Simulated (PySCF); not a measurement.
# Timings for C2H6Br2Se: KT2 and PBE0

C2H6Br2Se (SMILES C[Se](C)(Br)Br) has 11 atoms, and is taken here as neutral and with spin multiplicity 1. An NMR calculation at the PBE0/pcSseg-1 level (187 basis functions) needed 37 s in PySCF, on 1 thread of an Arm Neoverse V2. Every run below took under a minute.

Neighbour distances: Se–Br 2.56 Å, C–Se 1.94 Å, C–H 1.10 Å. NMR calculations, computed with PySCF 2.14.0 (with in-house routines). Settings: pcSseg-1 (187 functions); density fitting. Each run used 1 thread of an Arm Neoverse V2.

| Method | Mean C shielding (ppm) | Mean H shielding (ppm) | HOMO–LUMO gap (eV) | Wall time | Notes |
| --- | --- | --- | --- | --- | --- |
| KT2 | 130.9 | 27.98 | 3.16 | 31 s |  |
| PBE0 | 133.5 | 28.04 | 4.90 | 37 s | also field gradients, a triplet excitation and fields on a grid |

No ratio is drawn from the two times, since the runs differ in settings.

Each time is the wall time of a single run on a shared host, where other jobs can slow it. The results hold for the settings shown, and need not be converged.
